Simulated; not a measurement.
How long does RPA@PBE take for C3H9O3Pr?

C3H9O3Pr has 16 atoms, and is taken here as neutral and with spin multiplicity 3, which need not be its ground state. A run at the RPA@PBE/def2-TZVP level (333 basis functions) took 99 s, on 4 threads of an Intel Xeon at 2.7 GHz, building on an earlier run.

Neighbour distances: Pr–O 2.09 to 2.10 Å, Pr–C 3.45 to 3.47 Å, C–O 1.39 Å, C–H 1.11 Å. Single points, run with an electronic-structure code. Settings: unrestricted; no search from other starts; core potential. Each run used 4 threads of an Intel Xeon at 2.7 GHz.

Method     Basis                        Energy (hartree)  Correlation energy (hartree)  Dipole (D)  Wall time  Notes
PBE-D4     def2-mTZVPP (243 functions)  −862.21926        –                             –           68 s
r²SCAN-D4  def2-TZVP (333 functions)    −862.56383        –                             2.76        2.9 min    started from an earlier run; also forces
HF         def2-TZVP (333 functions)    −859.10036        –                             –           3.4 min    started from an earlier run
LC-ωPBE    def2-TZVP (333 functions)    −862.45034        –                             –           2.3 min    started from an earlier run
PBE0-D4    def2-TZVP (333 functions)    −862.22204        –                             –           3.4 min    started from an earlier run
MP2        def2-TZVP (333 functions)    −861.22954        −2.12918                      –           3.2 min    10 frozen orbitals; started from an earlier run
RPA@PBE    def2-TZVP (333 functions)    −862.09369        −3.15606                      –           99 s       10 frozen orbitals; started from an earlier run

No ratio to PBE-D4/def2-mTZVPP is drawn for the higher levels, since the runs differ in settings.

The RPA@PBE/def2-TZVP run was launched with:
    dft run in.yaml --threads 4 --pin off --events-out ev --progress --plain --max-ram 6963MiB

Times are wall-clock times, each measured once on a shared host, where other jobs can slow it. The times of the program are those of a development build of December 2026. The results hold for the settings shown, and need not be converged.
